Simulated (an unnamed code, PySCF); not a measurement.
The cost of calculations on C2H7ClGe

C2H7ClGe (SMILES [CH3][GeH]([CH3])[Cl]) has 11 atoms, and is taken here as neutral and with spin multiplicity 1. A run at the CCSD(T)/def2-TZVPP level (250 basis functions) took 2.7 min in the unnamed code, on 4 threads of an Arm Neoverse V2.

Neighbour distances: Ge–Cl 2.17 Å, Ge–C 1.94 Å, Ge–H 1.54 Å, C–H 1.09 Å. Single points, run with the unnamed code. Each run used 4 threads of an Arm Neoverse V2.

Method     Basis                       Energy (hartree)  Correlation energy (hartree)  HOMO–LUMO gap (eV)  Dipole (D)  Wall time  Notes
BLYP-D4    def2-TZVPP (250 functions)  −2617.74588       –                             6.48                –           1.9 s
revPBE-D4  def2-TZVPP (250 functions)  −2617.48551       –                             6.62                –           1.9 s
B97M-V     def2-TZVPP (250 functions)  −2617.23275       –                             7.35                –           8.0 s
r²SCAN-D4  def2-TZVPP (250 functions)  −2617.64712       –                             7.21                2.69        4.3 s      also forces
HSE06-D4   def2-TZVPP (250 functions)  −2617.21497       –                             8.07                –           3.3 s
PBE0-D4    def2-TZVPP (250 functions)  −2617.22808       –                             8.85                –           3.1 s
ωB97X-V    def2-TZVPP (250 functions)  −2617.45651       –                             13.34               –           7.5 s
B2PLYP     def2-TZVPP (250 functions)  −2617.15666       –                             –                   –           5.0 s      16 frozen orbitals
MP2        def2-QZVPP (483 functions)  −2615.95921       −1.11355                      –                   –           23 s       16 frozen orbitals
RPA@PBE    def2-TZVPP (250 functions)  −2616.06558       −1.33539                      –                   –           5.0 s      16 frozen orbitals
CCSD(T)    def2-TZVPP (250 functions)  −2615.67452       −0.88723                      –                   –           2.7 min    16 frozen orbitals

At the same numerical settings on the same kind of machine, B2PLYP/def2-TZVPP took about 2.6 times as long as BLYP-D4/def2-TZVPP, RPA@PBE/def2-TZVPP about 2.6 times and CCSD(T)/def2-TZVPP about 86 times. No ratio to BLYP-D4/def2-TZVPP is drawn for r²SCAN-D4/def2-TZVPP or MP2/def2-QZVPP, since the runs differ in settings.

The geometry is the same as above. Single points, run with PySCF 2.14.0. Each run used 1 thread of an Intel Xeon Platinum 8259CL (Cascade Lake).

Method  Basis                     Energy (hartree)  HOMO–LUMO gap (eV)  Dipole (D)  Notes
PBE     6-31G* (92 functions)     −2616.74691       6.51                2.94        also forces
HF      def2-SVP (113 functions)  −2614.27451       15.45               2.81        also forces
PBE0    def2-SVP (113 functions)  −2616.70940       8.98                2.64        also forces
B2PLYP  pcseg-2 (235 functions)   −2617.16758       –                   –           16 frozen orbitals

The CCSD(T)/def2-TZVPP run was launched with:
    dft run in.yaml --threads 4 --pin off --events-out ev --progress --plain --max-ram 10444MiB

Times are wall-clock times, each measured once on a shared host, where other jobs can slow it. The unnamed code was a development build of December 2026, and later builds may differ in speed. Unless noted, its times include a search for a lower state from other starts. Results belong to these settings; their convergence is not shown here.
